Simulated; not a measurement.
The cost of calculations on C6H7ClO

C6H7ClO (SMILES OC1=CC=CC(Cl)C1) has 15 atoms, and is taken here as neutral and with spin multiplicity 1. A run at the r²SCAN-D4/def2-SVP level (151 basis functions) finished in 6.3 s, on 2 threads of an Intel Xeon at 2.5 GHz (Skylake/Cascade Lake). Every run below took under ten seconds.

Neighbour distances include: C–Cl 1.80 Å, C–O 1.36 Å, C–C 1.33 to 1.53 Å, O–H 0.96 Å. Single points, computed with an electronic-structure code. Hardware for each run: 2 threads of an Intel Xeon at 2.5 GHz (Skylake/Cascade Lake).

Method     Basis                     Energy (hartree)  HOMO–LUMO gap (eV)  Wall time  Notes
r²SCAN-D4  def2-SVP (151 functions)  −767.66956        3.49                6.3 s      no search from other starts
HF         STO-3G (51 functions)     −756.87965        –                   1.1 s

No cost ratio is given, since the runs differ in settings.

The r²SCAN-D4/def2-SVP run was launched with:
    dft run input.yaml --threads 2 --pin off --max-ram 5220MiB --events-out events.jsonl --progress --plain --runs-dir runs

Times are wall-clock times, each measured once on a shared host, where other jobs can slow it. The program was a development build of December 2026, and later builds may differ in speed. Unless noted, its times include a search for a lower state from other starts. Results belong to these settings; their convergence is not shown here.
